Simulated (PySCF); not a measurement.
Timings for C6H10O2: PW91 and PBE0

C6H10O2 (SMILES CC1CCOC(=O)C1) has 18 atoms, and is taken here as neutral and with spin multiplicity 1. An NMR calculation at the PBE0/pcSseg-1 level (186 basis functions) finished in 20 s in PySCF, on 1 thread of an AMD EPYC 9R14 (Zen 4). Every run below took under a minute.

Neighbour distances: C–O 1.20 to 1.42 Å, C–C 1.52 to 1.53 Å, C–H 1.09 to 1.10 Å. NMR calculations, run with PySCF 2.14.0 (with in-house routines). Settings: density fitting. Each run used 1 thread of an AMD EPYC 9R14 (Zen 4).

Method  Basis                     Mean C shielding (ppm)  Mean H shielding (ppm)  HOMO–LUMO gap (eV)  Wall time  Notes
PW91    STO-3G (50 functions)     185.8                   31.35                   5.02                5.9 s
PBE0    pcSseg-1 (186 functions)  124.3                   29.63                   7.90                20 s       also field gradients

No cost ratio is given, since the runs differ in settings.

Times are wall-clock times, each measured once on a host shared with other jobs, which makes it rough. The results hold for the settings shown, and need not be converged.
